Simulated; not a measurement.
# In2Si46C48: results and run times by method

The system is a supercell of composition In2Si46C48 with a charge of −1 per cell. A run at the HSE06 level (96 atoms, 1×1×1 shifted k mesh) took 30 s, on one NVIDIA GB200 GPU and 8 threads of an Arm Neoverse V2. Every run below took under a minute.

Cell: 96 atoms, edges of 9.234, 10.663 and 10.076 Å, angles of 90°, 10.33 Å³ per atom. Single points with forces, populations and analysis of states, computed with an electronic-structure code. Settings: a 1×1×1 shifted k mesh; spin-polarised; symmetry off. Hardware for each run: one NVIDIA GB200 GPU and 8 threads of an Arm Neoverse V2.
- r²SCAN (plane waves to 500 eV with PAW): 6.0 s; gap 0.40 eV, largest force 0.239 eV/Å, net moment 1.00 μB
- HSE06 (plane waves to 420 eV with PAW): 30 s; largest force 0.276 eV/Å

No ratio is drawn from the two times, since the runs differ in settings. At one k point in this cell, the results of HSE06 may be off.

The HSE06 run was launched with `dft run in.yaml --threads 8 --pin off --max-ram 118750MiB --runs-dir r --events-out ev --progress --plain --backend cuda --devices 0, --max-vram 170GiB`.

Times are wall-clock times, each measured once on a host shared with other jobs, which makes it rough. Other jobs may have used the GPU too. The program was a development build of December 2026, and later builds may differ in speed. With spin, its times can include a search for a lower state. Gaps lie between the cell's highest filled and lowest empty level on the k mesh. Results belong to these settings; their convergence is not shown here.
